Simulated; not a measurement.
# Sr8O8: results and run times by method

Sr8O8 has 16 atoms, and is taken here with a charge of +1 and with spin multiplicity 2. A run at the PBE0-D4/def2-SVP level (296 basis functions) needed 2.7 min, on 4 threads of an Arm Neoverse V1. Every run below took under five minutes.

Neighbour distances: Sr–Sr 3.42 to 4.51 Å, Sr–O 2.19 to 2.44 Å. Single points, run with an electronic-structure code. Settings: def2-SVP (296 functions); unrestricted; no search from other starts; core potential. Each run used 4 threads of an Arm Neoverse V1.

| Method | Energy (hartree) | Wall time | Notes |
| --- | --- | --- | --- |
| PBE-D4 | −847.06409 | 1.9 min | started from an earlier run |
| PBE0-D4 | −846.92453 | 2.7 min |  |

No cost ratio is given, since the runs differ in settings.

The PBE0-D4 run was launched with `dft run in.yaml --threads 4 --pin off --events-out ev --progress --plain --max-ram 6963MiB`.

Each time is the wall time of a single run on a host shared with other jobs, which makes it rough. The program was a development build of December 2026, and later builds may differ in speed. The results hold for the settings shown, and need not be converged.
